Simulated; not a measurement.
# The cost of calculations on CH8SiSn

CH8SiSn has 11 atoms, and is taken here as neutral and with spin multiplicity 1. A run at the r²SCAN-D4/def2-SVP level (98 basis functions) took 1.8 s, on 2 threads of an Arm Neoverse V1.

Neighbour distances: Si–C 1.89 Å, Sn–H 1.81 Å, Si–H 1.46 to 1.50 Å, C–H 1.09 Å. No bond of normal length joins CH6Si and SnH2, which come within 2.51 Å. Single points, run with an electronic-structure code. Hardware for each run: 2 threads of an Arm Neoverse V1.
- r²SCAN-D4 (def2-SVP, 98 functions; no search from other starts; core potential): 1.8 s; energy −546.55813 hartree
- HF (STO-3G, 49 functions): 0.38 s; energy −6290.88222 hartree

No ratio is drawn from the two times, since the runs differ in settings.

The r²SCAN-D4/def2-SVP run was launched with `dft run input.yaml --threads 2 --pin off --max-ram 4350MiB --events-out events.jsonl --progress --plain --runs-dir runs`.

Each time is the wall time of a single run on a shared host, where other jobs can slow it. The times of the program are those of a development build of December 2026. Unless noted, its times include a search for a lower state from other starts. Results belong to these settings; their convergence is not shown here.
